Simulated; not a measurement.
C3H5ClN2Si: results and run times by method

C3H5ClN2Si (SMILES [SiH3]c1nc[nH]c1Cl) has 12 atoms, and is taken here as neutral and with spin multiplicity 1. A run at the r²SCAN-D4/def2-SVP level (131 basis functions) needed 6.9 s, on 2 threads of an AMD EPYC (Zen 3). Every run below took under ten seconds.

Neighbour distances include: C–Cl 1.70 Å, Si–C 1.87 Å, C–N 1.30 to 1.37 Å, C–C 1.37 Å. Single points, computed with an electronic-structure code. Hardware for each run: 2 threads of an AMD EPYC (Zen 3).

Method     Basis                     Energy (hartree)  HOMO–LUMO gap (eV)  Wall time  Notes
r²SCAN-D4  def2-SVP (131 functions)  −975.92795        5.28                6.9 s      no search from other starts
HF         STO-3G (48 functions)     −962.76994        –                   1.2 s

No cost ratio is given, since the runs differ in settings.

The r²SCAN-D4/def2-SVP run was launched with:
    dft run input.yaml --threads 2 --pin off --max-ram 5220MiB --events-out events.jsonl --progress --plain --runs-dir runs

Each time is the wall time of a single run on a host shared with other jobs, which makes it rough. The program was a development build of December 2026, and later builds may differ in speed. Unless noted, its times include a search for a lower state from other starts. Results belong to these settings; their convergence is not shown here.
